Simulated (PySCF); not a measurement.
C5H8O2 at 2 levels of theory: results, times and hardware

C5H8O2 (SMILES C=C(C)CC(=O)O) has 15 atoms, and is taken here as neutral and with spin multiplicity 1. A TDDFT calculation at the B3LYP/def2-SVPD level (210 basis functions) needed 73 s in PySCF, on 1 thread of an Intel Xeon at 2.5 GHz.

Neighbour distances: C–O 1.20 to 1.34 Å, C–C 1.34 to 1.51 Å, O–H 0.97 Å, C–H 1.09 to 1.10 Å. TDDFT calculation with polarisability, computed with PySCF 2.14.0 (with in-house routines). Settings: def2-SVPD (210 functions); density fitting; continuum solvent, benzene. B3LYP (6 singlets) took 73 s on 1 thread of an Intel Xeon at 2.5 GHz. Result: lowest singlet excitation 5.44 eV, HOMO–LUMO gap 6.43 eV.

The geometry is the same as above. NMR calculation, computed with PySCF 2.14.0 (with in-house routines). Settings: pcSseg-1 (159 functions); density fitting; continuum solvent, benzene. PBE0 took 50 s on 1 thread of an Intel Xeon at 2.5 GHz. Result: mean C shielding 81.3 ppm, mean H shielding 27.68 ppm, HOMO–LUMO gap 7.05 eV.

Times are wall-clock times, each measured once on a shared host, where other jobs can slow it. Results belong to these settings; their convergence is not shown here.
